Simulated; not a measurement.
K5: results and run times by method

The system is a slab of composition K5. A run at the r²SCAN+rVV10 level (5 atoms, 4×4×1 k mesh) needed 62 s, on 2 threads of an AMD EPYC 9R45 (Zen 5). Every run below took under five minutes.

Cell: 5 atoms, edges of 5.236, 5.236 and 25.472 Å, angles of 90°. Single points with forces, run with an electronic-structure code. Settings: no spin polarisation. Hardware for each run: 2 threads of an AMD EPYC 9R45 (Zen 5).

Method        Basis                                k mesh  Gap (eV)  Largest force (eV/Å)  Wall time  Notes
PBE           PAW, 420 eV                          5×5×1   none      0.024                 1.5 s
r²SCAN+rVV10  norm-conserving potentials, 1007 eV  4×4×1   none      0.057                 62 s       also populations

No cost ratio is given, since the runs differ in settings.

The r²SCAN+rVV10 run was launched with:
    dft run input.yaml --threads 2 --pin off --max-ram 6144MiB --backend cpu --events-out ev --progress --plain --runs-dir out

Each time is the wall time of a single run on a shared host, where other jobs can slow it. The times of the program are those of a development build of December 2026. The results hold for the settings shown, and need not be converged.
